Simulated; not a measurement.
# Timings for Hg6Se6: PBE, PBE0 and more

Hg6Se6 has 12 atoms, and is taken here with a charge of +1 and with spin multiplicity 2. A run at the PBE0-D4/def2-TZVP level (546 basis functions) finished in 17 s, on one NVIDIA H100 GPU and 2 threads of an AMD EPYC 7R13 (Zen 3). Every run below took under a minute.

Neighbour distances: Hg–Se 2.56 Å. No bond of normal length joins Hg3Se3 and Hg3Se3, which come within 3.28 Å. Single points, run with an electronic-structure code. Settings: def2-TZVP (546 functions); unrestricted; no search from other starts; density fitting; core potential. Each run used one NVIDIA H100 GPU and 2 threads of an AMD EPYC 7R13 (Zen 3).
- PBE-D4 (started from an earlier run): 7.5 s; energy −15328.49997 hartree
- HF (started from an earlier run): 8.0 s; energy −15314.25780 hartree
- PBE0-D4: 17 s; energy −15328.69347 hartree

No ratio to PBE-D4 is drawn for PBE0-D4, since the runs differ in settings.

The PBE0-D4 run was launched with `dft run in.yaml --threads 2 --pin off --events-out ev --progress --plain --max-ram 20480MiB --backend cuda --devices 0, --max-vram 18GiB`.

Each time is the wall time of a single run on a shared host, where other jobs can slow it. Other jobs may have used the GPU too. The times of the program are those of a development build of December 2026. The results hold for the settings shown, and need not be converged.
